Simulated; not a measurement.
# CH5B: results and run times by method

CH5B has 7 atoms, and is taken here as neutral and with spin multiplicity 1. A geometry optimisation at the PBE0/def2-SVP level (53 basis functions) needed 34 s, on 1 thread of an Arm Neoverse V1. Every run below took under a minute.

Neighbour distances at the start: B–C 1.55 Å, C–H 1.10 to 1.11 Å, H–H 0.72 Å. No bond of normal length joins CH3B and H2, which come within 2.39 Å. Geometry optimisation, computed with an electronic-structure code. Settings: def2-SVP (53 functions). PBE0 took 34 s on 1 thread of an Arm Neoverse V1. Result: energy −65.65911 hartree, dipole 3.24 D.

Neighbour distances at the start: B–C 1.55 Å, C–H 1.11 to 1.12 Å, H–H 0.72 Å. No bond of normal length joins CH3B and H2, which come within 2.39 Å. Geometry optimisation, computed with an electronic-structure code. Settings: def2-SVP (53 functions). PBE-D4 took 5.3 s on 1 thread of an Intel Xeon 6975P-C (Granite Rapids). Result: energy −65.64219 hartree, dipole 3.00 D.

The PBE0 run was launched with `dft run input.yaml --threads 1 --pin off --max-ram 2048MiB --backend cpu --events-out ev --progress --plain --runs-dir out`.

Each time is the wall time of a single run on a host shared with other jobs, which makes it rough. The times of the program are those of a development build of December 2026. Unless noted, its times include a search for a lower state from other starts. Results belong to these settings; their convergence is not shown here.
